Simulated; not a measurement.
# The cost of calculations on C2H8GeOSi

C2H8GeOSi (SMILES [SiH3]OC=[CH][GeH3]) has 13 atoms, and is taken here as neutral and with spin multiplicity 1. A run at the CCSD(T)/def2-SVP level (132 basis functions) took 15 s, on 4 threads of an Arm Neoverse V2. Every run below took under a minute.

Neighbour distances include: Ge–C 1.94 Å, Si–O 1.71 Å, C–O 1.36 Å, C–C 1.35 Å. Single points, run with an electronic-structure code. Hardware for each run: 4 threads of an Arm Neoverse V2.

| Method | Basis | Energy (hartree) | Correlation energy (hartree) | Wall time | Notes |
| --- | --- | --- | --- | --- | --- |
| MP2 | def2-TZVPP (295 functions) | −2520.57703 | −0.94814 | 5.7 s | 17 frozen orbitals |
| CCSD(T) | def2-SVP (132 functions) | −2519.94136 | −0.86256 | 15 s | 17 frozen orbitals |

No cost ratio is given, since the runs differ in settings.

Another geometry was used too. Neighbour distances include: Ge–C 1.93 Å, Si–O 1.63 Å, C–O 1.34 Å, C–C 1.33 Å. Single point, run with an electronic-structure code. Settings: def2-SVP (132 functions); no search from other starts. r²SCAN-D4 took 1.4 s on 4 threads of an Arm Neoverse V2. Result: energy −2522.13684 hartree.

The CCSD(T)/def2-SVP run was launched with `dft run input.yaml --threads 4 --pin off --max-ram 7830MiB --events-out events.jsonl --progress --plain --runs-dir runs`.

Each time is the wall time of a single run on a shared host, where other jobs can slow it. The times of the program are those of a development build of December 2026. Unless noted, its times include a search for a lower state from other starts. The results hold for the settings shown, and need not be converged.
